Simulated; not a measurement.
# Timings for C2H4ClFSi: HF and r²SCAN

C2H4ClFSi (SMILES C=C(Cl)[SiH2]F) has 9 atoms, and is taken here as neutral and with spin multiplicity 1. A run at the r²SCAN-D4/def2-SVP level (98 basis functions) took 1.5 s, on 2 threads of an Arm Neoverse V2.

Neighbour distances include: C–Cl 1.74 Å, Si–F 1.61 Å, Si–C 1.89 Å, C–C 1.32 Å. Single points, run with an electronic-structure code. Hardware for each run: 2 threads of an Arm Neoverse V2.
- r²SCAN-D4 (def2-SVP, 98 functions; no search from other starts): 1.5 s; energy −927.66368 hartree
- HF (STO-3G, 37 functions): 0.12 s; energy −915.34032 hartree

No ratio is drawn from the two times, since the runs differ in settings.

The r²SCAN-D4/def2-SVP run was launched with `dft run input.yaml --threads 2 --pin off --max-ram 4350MiB --events-out events.jsonl --progress --plain --runs-dir runs`.

Each time is the wall time of a single run on a host shared with other jobs, which makes it rough. The program was a development build of December 2026, and later builds may differ in speed. Unless noted, its times include a search for a lower state from other starts. The results hold for the settings shown, and need not be converged.
